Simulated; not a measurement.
# C4H4N2OSi: results and run times by method

C4H4N2OSi (SMILES N#Cc1nc([SiH3])co1) has 12 atoms, and is taken here as neutral and with spin multiplicity 1. A run at the CCSD(T)/def2-SVP level (136 basis functions) took 32 s, on 2 threads of an Intel Xeon Platinum 8259CL (Cascade Lake).

Neighbour distances include: Si–C 1.88 Å, C–O 1.36 Å, C–N 1.16 to 1.39 Å, C–C 1.37 to 1.43 Å. Single points, computed with an electronic-structure code. Each run used 2 threads of an Intel Xeon Platinum 8259CL (Cascade Lake).

| Method | Basis | Energy (hartree) | Correlation energy (hartree) | Wall time | Notes |
| --- | --- | --- | --- | --- | --- |
| MP2 | def2-TZVPP (315 functions) | −627.93701 | −1.34957 | 17 s | 12 frozen orbitals |
| CCSD(T) | def2-SVP (136 functions) | −627.27941 | −1.18442 | 32 s | 12 frozen orbitals |

No cost ratio is given, since the runs differ in settings.

Another geometry was used too. Neighbour distances include: Si–C 1.88 Å, C–O 1.34 to 1.35 Å, C–N 1.15 to 1.36 Å, C–C 1.37 to 1.41 Å. Single point, computed with an electronic-structure code. Settings: def2-SVP (136 functions); no search from other starts. r²SCAN-D4 took 2.8 s on 2 threads of an Intel Xeon Platinum 8259CL (Cascade Lake). Result: energy −628.44463 hartree, HOMO–LUMO gap 4.41 eV.

The CCSD(T)/def2-SVP run was launched with `dft run input.yaml --threads 2 --pin off --max-ram 5220MiB --events-out events.jsonl --progress --plain --runs-dir runs`.

Times are wall-clock times, each measured once on a shared host, where other jobs can slow it. The times of the program are those of a development build of December 2026. Unless noted, its times include a search for a lower state from other starts. Results belong to these settings; their convergence is not shown here.
